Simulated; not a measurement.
The cost of calculations on GaSiPH3

GaSiPH3 (SMILES [SiH2][PH][Ga]) has 6 atoms, and is taken here as neutral and with spin multiplicity 2. A run at the r²SCAN-D4/def2-SVP level (83 basis functions) finished in 12 s, on 1 thread of an AMD EPYC (Zen 3). Every run below took under a minute.

Neighbour distances: Ga–P 2.49 Å, Si–P 2.22 Å, P–H 1.39 Å, Si–H 1.47 to 1.51 Å. Single points, computed with an electronic-structure code. Settings: unrestricted. Each run used 1 thread of an AMD EPYC (Zen 3).

Method     Basis                    Energy (hartree)  Wall time  Notes
r²SCAN-D4  def2-SVP (83 functions)  −2556.95611       12 s       no search from other starts
HF         STO-3G (39 functions)    −2525.20030       34 s

No cost ratio is given, since the runs differ in settings. ⟨S²⟩ of the unrestricted determinant reaches 1.78, against 0.75 for a pure spin state.

The r²SCAN-D4/def2-SVP run was launched with:
    dft run input.yaml --threads 1 --pin off --max-ram 2610MiB --events-out events.jsonl --progress --plain --runs-dir runs

Times are wall-clock times, each measured once on a shared host, where other jobs can slow it. The times of the program are those of a development build of December 2026. Unless noted, its times include a search for a lower state from other starts. Results belong to these settings; their convergence is not shown here.
